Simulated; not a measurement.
# SnH2O2Cl at 2 levels of theory: results, times and hardware

SnH2O2Cl (SMILES O[O][SnH-][Cl]) has 6 atoms, and is taken here with a charge of −1 and with spin multiplicity 1. A run at the r²SCAN-D4/def2-SVPD level (121 basis functions) took 2.3 s, on 2 threads of an Arm Neoverse V1. Every run below took under ten seconds.

Neighbour distances include: Sn–Cl 2.47 Å, Sn–O 2.21 Å, O–O 1.42 Å, Sn–H 2.12 Å. Single points, run with an electronic-structure code. Each one ran with 2 threads of an Arm Neoverse V1.

| Method | Basis | Energy (hartree) | Wall time | Notes |
| --- | --- | --- | --- | --- |
| r²SCAN-D4 | def2-SVPD (121 functions) | −825.90547 | 2.3 s | no search from other starts; core potential |
| HF | STO-3G (48 functions) | −6566.58258 | 0.40 s |  |

No ratio is drawn from the two times, since the runs differ in settings.

The r²SCAN-D4/def2-SVPD run was launched with `dft run input.yaml --threads 2 --pin off --max-ram 4350MiB --events-out events.jsonl --progress --plain --runs-dir runs`.

Times are wall-clock times, each measured once on a shared host, where other jobs can slow it. The program was a development build of December 2026, and later builds may differ in speed. Unless noted, its times include a search for a lower state from other starts. Results belong to these settings; their convergence is not shown here.
